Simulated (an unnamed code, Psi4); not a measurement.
# Timings for CCl3GeN: PBE, CCSD(T) and more

CCl3GeN (SMILES N#[C][Ge]([Cl])([Cl])[Cl]) has 6 atoms, and is taken here as neutral and with spin multiplicity 1. A run at the CCSD(T)/def2-TZVPP level (236 basis functions) finished in 2.5 min in the unnamed code, on 4 threads of an Arm Neoverse V2.

Neighbour distances: Ge–Cl 2.11 Å, Ge–C 1.91 Å, C–N 1.15 Å. Single points, run with the unnamed code. Each run used 4 threads of an Arm Neoverse V2.

| Method | Basis | Energy (hartree) | Correlation energy (hartree) | HOMO–LUMO gap (eV) | Dipole (D) | Wall time | Notes |
| --- | --- | --- | --- | --- | --- | --- | --- |
| LDA | def2-TZVPP (236 functions) | −3542.25896 | – | 5.29 | – | 1.1 s |  |
| BLYP-D4 | def2-TZVPP (236 functions) | −3550.70122 | – | 5.33 | – | 1.8 s |  |
| B97M-V | def2-TZVPP (236 functions) | −3549.90407 | – | 6.31 | – | 6.5 s |  |
| r²SCAN-D4 | def2-TZVPP (236 functions) | −3550.50768 | – | 6.08 | 2.17 | 4.4 s | also forces |
| HSE06-D4 | def2-TZVPP (236 functions) | −3549.81126 | – | 7.14 | – | 3.5 s |  |
| LC-ωPBE | def2-TZVPP (236 functions) | −3549.92627 | – | 13.11 | – | 2.4 s |  |
| PBE0-D4 | def2-TZVPP (236 functions) | −3549.83812 | – | 7.92 | – | 3.5 s |  |
| B2PLYP | def2-TZVPP (236 functions) | −3549.83503 | – | – | – | 4.9 s | 26 frozen orbitals |
| MP2 | def2-QZVPP (413 functions) | −3547.94872 | −1.47592 | – | – | 16 s | 26 frozen orbitals |
| RPA@PBE | def2-TZVPP (236 functions) | −3548.07412 | −1.76814 | – | – | 3.9 s | 26 frozen orbitals |
| CCSD(T) | def2-TZVPP (236 functions) | −3547.61619 | −1.22602 | – | – | 2.5 min | 26 frozen orbitals |

At the same numerical settings on the same kind of machine, B2PLYP/def2-TZVPP took about 4.5 times as long as LDA/def2-TZVPP, RPA@PBE/def2-TZVPP about 3.6 times and CCSD(T)/def2-TZVPP about 140 times. No ratio to LDA/def2-TZVPP is drawn for r²SCAN-D4/def2-TZVPP or MP2/def2-QZVPP, since the runs differ in settings.

The geometry is the same as above. Single points, run with Psi4 1.11. Settings: density fitting. Each one ran with 2 threads of an Intel Xeon 6975P-C (Granite Rapids).

| Method | Basis | Energy (hartree) | Correlation energy (hartree) | HOMO–LUMO gap (eV) | Dipole (D) | Notes |
| --- | --- | --- | --- | --- | --- | --- |
| PBE-D4 | def2-TZVPP (236 functions) | −3549.67814 | – | 5.46 | 2.16 |  |
| r²SCAN-D4 | def2-TZVPP (236 functions) | −3550.50736 | – | 6.08 | 2.16 |  |
| B3LYP-D4 | def2-TZVPP (236 functions) | −3550.75159 | – | 7.29 | 2.22 |  |
| MP2 | def2-QZVPP (413 functions) | −3547.94809 | −1.47552 | – | – | 26 frozen orbitals; density fitting for correlation |

No ratio to PBE-D4/def2-TZVPP is drawn for r²SCAN-D4/def2-TZVPP, B3LYP-D4/def2-TZVPP or MP2/def2-QZVPP, since the runs differ in settings.

The CCSD(T)/def2-TZVPP run was launched with `dft run in.yaml --threads 4 --pin off --events-out ev --progress --plain --max-ram 10444MiB`.

Times are wall-clock times, each measured once on a host shared with other jobs, which makes it rough. The unnamed code was a development build of December 2026, and later builds may differ in speed. Unless noted, its times include a search for a lower state from other starts. The results hold for the settings shown, and need not be converged.
